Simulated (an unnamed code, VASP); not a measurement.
# How long does r²SCAN take for BiP2?

The system is a crystal of composition BiP2. A run at the r²SCAN level (3 atoms, 7×7×7 k mesh) needed 49 s in VASP, with 1 MPI rank on an Intel Xeon Platinum 8488C (Sapphire Rapids).

Starting cell: 3 atoms, space group Fm-3m, edges of 4.486 Å, angles of 60°, 21.28 Å³ per atom. Relaxation of cell and atoms, computed with the unnamed code. Settings: plane waves to 420 eV with PAW; a 6×6×6 k mesh; no spin polarisation; PBE. Result: relaxed volume 25.40 Å³/atom, no gap.

Another cell: 3 atoms, space group Fm-3m, edges of 4.369 Å, angles of 60°, 19.65 Å³ per atom. Single point with populations, computed with VASP 6.6.1. Settings: plane waves to 520 eV with PAW (Bi_d, P); a 7×7×7 k mesh; no spin polarisation. r²SCAN took 49 s with 1 MPI rank on an Intel Xeon Platinum 8488C (Sapphire Rapids). Result: no gap, pressure 25.3 GPa.

The time of r²SCAN includes a first step with PBE, which took 14 s.

Each step of the r²SCAN run was launched with `mpirun -np 1 vasp_std > vasp.out`.

Each time is the wall time of a single run on a shared host, where other jobs can slow it. Results belong to these settings; their convergence is not shown here.
